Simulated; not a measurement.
# SiNHCl at 11 levels of theory: results, times and hardware

SiNHCl has 4 atoms, and is taken here as neutral and with spin multiplicity 6, which need not be its ground state. A run at the CCSDT(Q)/cc-pVDZ level (55 basis functions) finished in 22 s, on one NVIDIA H100 GPU and 2 threads of an AMD EPYC 7R13 (Zen 3). Every run below took under a minute.

Neighbour distances: Si–Cl 2.05 Å, Si–N 1.83 Å, Si–H 1.50 Å. Single points, computed with an electronic-structure code. Settings: cc-pVDZ (55 functions); unrestricted.

| Method | Energy (hartree) | Correlation energy (hartree) | Wall time | Hardware | Notes |
| --- | --- | --- | --- | --- | --- |
| LDA | −801.56347 | – | 1.5 s | 1 thread, AMD EPYC 7R13 (Zen 3) |  |
| PBE | −804.28023 | – | 3.0 s | 1 thread, AMD EPYC 7R13 (Zen 3) |  |
| r²SCAN | −804.60242 | – | 6.0 s | 1 thread, AMD EPYC 7R13 (Zen 3) |  |
| HF | −803.18154 | – | 1.8 s | 1 thread, AMD EPYC 7R13 (Zen 3) |  |
| B3LYP | −804.70253 | – | 3.9 s | 1 thread, AMD EPYC 7R13 (Zen 3) |  |
| PBE0 | −804.34259 | – | 3.6 s | 1 thread, AMD EPYC 7R13 (Zen 3) |  |
| ωB97M-V | −804.60033 | – | 16 s | 1 thread, AMD EPYC 7R13 (Zen 3) |  |
| B2PLYP | −804.34193 | – | 2.6 s | 1 thread, AMD EPYC 7R13 (Zen 3) | 11 frozen orbitals |
| RPA@PBE | −803.68240 | −0.56720 | 4.8 s | 1 thread, AMD EPYC 7R13 (Zen 3) | 11 frozen orbitals |
| CCSD(T) | −803.51573 | −0.33419 | 14 s | 1 thread, AMD EPYC 7R13 (Zen 3) | 11 frozen orbitals |
| CCSDT(Q) | −803.51849 | −0.33694 | 22 s | 1 × NVIDIA H100 + 2 threads, AMD EPYC 7R13 (Zen 3) | 11 frozen orbitals |

No ratio to PBE is drawn for the higher levels, because of different hardware or searches for a lower state. CCSDT(Q) lies 2.76 millihartree below CCSD(T).

The CCSDT(Q) run was launched with `dft run in.yaml --threads 2 --pin off --events-out ev --progress --plain --max-ram 24576MiB --backend cuda --devices 0, --max-vram 18GiB`.

Each time is the wall time of a single run on a shared host, where other jobs can slow it. Other jobs may have used the GPU too. The times of the program are those of a development build of December 2026. Unless noted, its times include a search for a lower state from other starts. The results hold for the settings shown, and need not be converged.
